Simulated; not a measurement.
# Timings for C2H4BClF: HF and r²SCAN

C2H4BClF has 9 atoms, and is taken here with a charge of +1 and with spin multiplicity 1. A run at the r²SCAN-D4/def2-SVP level (94 basis functions) finished in 3.9 s, on 2 threads of an Intel Xeon at 2.5 GHz (Skylake/Cascade Lake).

Neighbour distances include: C–Cl 1.98 Å, B–Cl 1.78 Å, B–F 1.27 Å, C–C 1.48 Å. Single points, run with an electronic-structure code. Each run used 2 threads of an Intel Xeon at 2.5 GHz (Skylake/Cascade Lake).

| Method | Basis | Energy (hartree) | Wall time | Notes |
| --- | --- | --- | --- | --- |
| r²SCAN-D4 | def2-SVP (94 functions) | −662.81681 | 3.9 s | no search from other starts |
| HF | STO-3G (33 functions) | −653.94040 | 0.84 s |  |

No cost ratio is given, since the runs differ in settings.

The r²SCAN-D4/def2-SVP run was launched with `dft run input.yaml --threads 2 --pin off --max-ram 4350MiB --events-out events.jsonl --progress --plain --runs-dir runs`.

Each time is the wall time of a single run on a host shared with other jobs, which makes it rough. The program was a development build of December 2026, and later builds may differ in speed. Unless noted, its times include a search for a lower state from other starts. Results belong to these settings; their convergence is not shown here.
